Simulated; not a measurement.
In2As3 at 7 levels of theory: results, times and hardware

In2As3 has 5 atoms, and is taken here as neutral and with spin multiplicity 2. A run at the RPA@PBE/def2-TZVP level (244 basis functions) finished in 17 s, on 4 threads of an Arm Neoverse V2, building on an earlier run. Every run below took under a minute.

Neighbour distances: In–As 2.86 Å, As–As 2.40 to 2.57 Å. Single points, computed with an electronic-structure code. Settings: def2-TZVP (244 functions); unrestricted; no search from other starts; core potential; started from an earlier run. Each run used 4 threads of an Arm Neoverse V2.

Method      Energy (hartree)  Correlation energy (hartree)  Dipole (D)  Wall time  Notes
PBE-D4      −7087.09005       –                             –           7.5 s
r²SCAN-D4   −7088.17931       –                             –           19 s
HF          −7081.15456       –                             0.80        20 s       also forces
PBE0-D4     −7087.26044       –                             –           15 s
r²SCAN0-D4  −7088.06554       –                             –           26 s
MP2         −7082.49155       −1.33698                      –           23 s       35 frozen orbitals
RPA@PBE     −7082.92671       −1.87424                      –           17 s       35 frozen orbitals

No ratio to PBE-D4 is drawn for the higher levels, because of a start from an earlier run.

The RPA@PBE run was launched with:
    dft run in.yaml --threads 4 --pin off --events-out ev --progress --plain --max-ram 8704MiB

Times are wall-clock times, each measured once on a shared host, where other jobs can slow it. The program was a development build of December 2026, and later builds may differ in speed. The results hold for the settings shown, and need not be converged.
